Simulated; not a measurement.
# CuSn31O63: results and run times by method

The system is a supercell of composition CuSn31O63. A run at the r²SCAN level (95 atoms, 1×1×1 k mesh) needed 18 s, on one NVIDIA H100 GPU and 4 threads of an AMD EPYC 7R13 (Zen 3). Every run below took under a minute.

Cell: 95 atoms, edges of 11.626, 11.626 and 13.654 Å, angles of 54°, 54° and 71.9°, 12.71 Å³ per atom. Single points with forces, computed with an electronic-structure code. Settings: a 1×1×1 k mesh; spin-polarised; total moment held. Hardware for each run: one NVIDIA H100 GPU and 4 threads of an AMD EPYC 7R13 (Zen 3).
- PBE (plane waves to 420 eV with PAW (an earlier set); started from an earlier run): 10 s; gap 0.10 eV, largest force 0.013 eV/Å, net moment 1.00 μB
- r²SCAN (plane waves to 500 eV with PAW (an earlier set)): 18 s; gap 0.18 eV, largest force 0.637 eV/Å, net moment 1.00 μB

No cost ratio is given, since the runs differ in settings.

Times are wall-clock times, each measured once on a shared host, where other jobs can slow it. Other jobs may have used the GPU too. The program was a development build of December 2026, and later builds may differ in speed. With spin, its times can include a search for a lower state. Gaps lie between the cell's highest filled and lowest empty level on the k mesh. Results belong to these settings; their convergence is not shown here.
